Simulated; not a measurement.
# Timings for C4HClN2O: r²SCAN, CCSD(T) and more

C4HClN2O (SMILES N#Cc1nc(Cl)co1) has 9 atoms, and is taken here as neutral and with spin multiplicity 1. A run at the CCSD(T)/def2-SVP level (121 basis functions) took 24 s, on 2 threads of an Arm Neoverse V2.

Neighbour distances include: C–Cl 1.71 Å, C–O 1.36 Å, C–N 1.16 to 1.37 Å, C–C 1.37 to 1.42 Å. Single points, computed with an electronic-structure code. Each run used 2 threads of an Arm Neoverse V2.
- MP2 (def2-TZVPP, 273 functions; 12 frozen orbitals): 9.9 s; energy −796.80885 hartree, correlation energy −1.41084 hartree
- CCSD(T) (def2-SVP, 121 functions; 12 frozen orbitals): 24 s; energy −796.05307 hartree, correlation energy −1.20486 hartree

No cost ratio is given, since the runs differ in settings.

Another geometry was used too. Neighbour distances include: C–Cl 1.69 Å, C–O 1.34 to 1.35 Å, C–N 1.14 to 1.35 Å, C–C 1.37 to 1.41 Å. Single point, computed with an electronic-structure code. Settings: def2-SVP (121 functions); no search from other starts. r²SCAN-D4 took 2.5 s on 2 threads of an Arm Neoverse V2. Result: energy −797.29491 hartree.

The CCSD(T)/def2-SVP run was launched with `dft run input.yaml --threads 2 --pin off --max-ram 4350MiB --events-out events.jsonl --progress --plain --runs-dir runs`.

Times are wall-clock times, each measured once on a shared host, where other jobs can slow it. The program was a development build of December 2026, and later builds may differ in speed. Unless noted, its times include a search for a lower state from other starts. The results hold for the settings shown, and need not be converged.
